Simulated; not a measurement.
# What r²SCAN and CCSD(T) cost for C3H3BBe

C3H3BBe (SMILES [BeH][C]#CB=C) has 8 atoms, and is taken here as neutral and with spin multiplicity 1. A run at the CCSD(T)/def2-TZVP level (161 basis functions) finished in 48 s, on 2 threads of an Intel Xeon at 2.5 GHz (Skylake/Cascade Lake). Every run below took under a minute.

Neighbour distances include: C–C 1.24 Å, B–C 1.39 to 1.47 Å, Be–C 1.65 Å, C–H 1.09 Å. Single points, computed with an electronic-structure code. Each one ran with 2 threads of an Intel Xeon at 2.5 GHz (Skylake/Cascade Lake).
- PBE0 (def2-TZVPD, 197 functions; also forces): 7.2 s; energy −155.44805 hartree, HOMO–LUMO gap 3.84 eV, dipole 0.48 D
- CCSD(T) (def2-TZVP, 161 functions; 4 frozen orbitals): 48 s; energy −155.29553 hartree, correlation energy −0.66797 hartree

No ratio is drawn from the two times, since the runs differ in settings.

Another geometry was used too. Neighbour distances include: C–C 1.23 Å, B–C 1.39 to 1.46 Å, Be–C 1.66 Å, C–H 1.08 Å. Single point, run with an electronic-structure code. Settings: def2-SVP (80 functions); no search from other starts. r²SCAN-D4 took 2.2 s on 2 threads of an Intel Xeon at 2.5 GHz (Skylake/Cascade Lake). Result: energy −155.38752 hartree, HOMO–LUMO gap 2.38 eV.

The CCSD(T)/def2-TZVP run was launched with `dft run input.yaml --threads 2 --pin off --max-ram 4350MiB --events-out events.jsonl --progress --plain --runs-dir runs`.

Each time is the wall time of a single run on a shared host, where other jobs can slow it. The times of the program are those of a development build of December 2026. Unless noted, its times include a search for a lower state from other starts. Results belong to these settings; their convergence is not shown here.
